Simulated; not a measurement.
# How long does r²SCAN take for CH6AlO?

CH6AlO has 9 atoms, and is taken here with a charge of +1 and with spin multiplicity 1. A run at the r²SCAN-D4/def2-SVP level (76 basis functions) needed 3.6 s, on 2 threads of an Intel Xeon at 2.5 GHz (Skylake/Cascade Lake).

Neighbour distances: C–O 1.19 Å, Al–H 1.52 to 1.82 Å, O–H 1.03 Å, C–H 1.25 Å. No bond of normal length joins CH4AlO, H and H, which come within 0.86 Å. Single points, computed with an electronic-structure code. Each run used 2 threads of an Intel Xeon at 2.5 GHz (Skylake/Cascade Lake).
- r²SCAN-D4 (def2-SVP, 76 functions; no search from other starts): 3.6 s; energy −358.62132 hartree
- HF (STO-3G, 25 functions): 0.73 s; energy −353.30920 hartree

No cost ratio is given, since the runs differ in settings.

The r²SCAN-D4/def2-SVP run was launched with `dft run input.yaml --threads 2 --pin off --max-ram 4350MiB --events-out events.jsonl --progress --plain --runs-dir runs`.

Times are wall-clock times, each measured once on a host shared with other jobs, which makes it rough. The times of the program are those of a development build of December 2026. Unless noted, its times include a search for a lower state from other starts. The results hold for the settings shown, and need not be converged.
